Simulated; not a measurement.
# The cost of calculations on C4H6N2OS

C4H6N2OS (SMILES Cc1[nH]cnc1[SH]=O) has 14 atoms, and is taken here as neutral and with spin multiplicity 1. A run at the r²SCAN-D4/def2-SVP level (146 basis functions) took 2.2 s, on 4 threads of an Arm Neoverse V1. Every run below took under ten seconds.

Neighbour distances include: S–O 1.47 Å, C–S 1.80 Å, C–N 1.30 to 1.37 Å, C–C 1.37 to 1.48 Å. Single points, computed with an electronic-structure code. Each run used 4 threads of an Arm Neoverse V1.

| Method | Basis | Energy (hartree) | Wall time | Notes |
| --- | --- | --- | --- | --- |
| r²SCAN-D4 | def2-SVP (146 functions) | −738.30025 | 2.2 s | no search from other starts |
| HF | STO-3G (50 functions) | −727.40110 | 0.22 s |  |

No ratio is drawn from the two times, since the runs differ in settings.

The r²SCAN-D4/def2-SVP run was launched with `dft run input.yaml --threads 4 --pin off --max-ram 7830MiB --events-out events.jsonl --progress --plain --runs-dir runs`.

Each time is the wall time of a single run on a host shared with other jobs, which makes it rough. The times of the program are those of a development build of December 2026. Unless noted, its times include a search for a lower state from other starts. The results hold for the settings shown, and need not be converged.
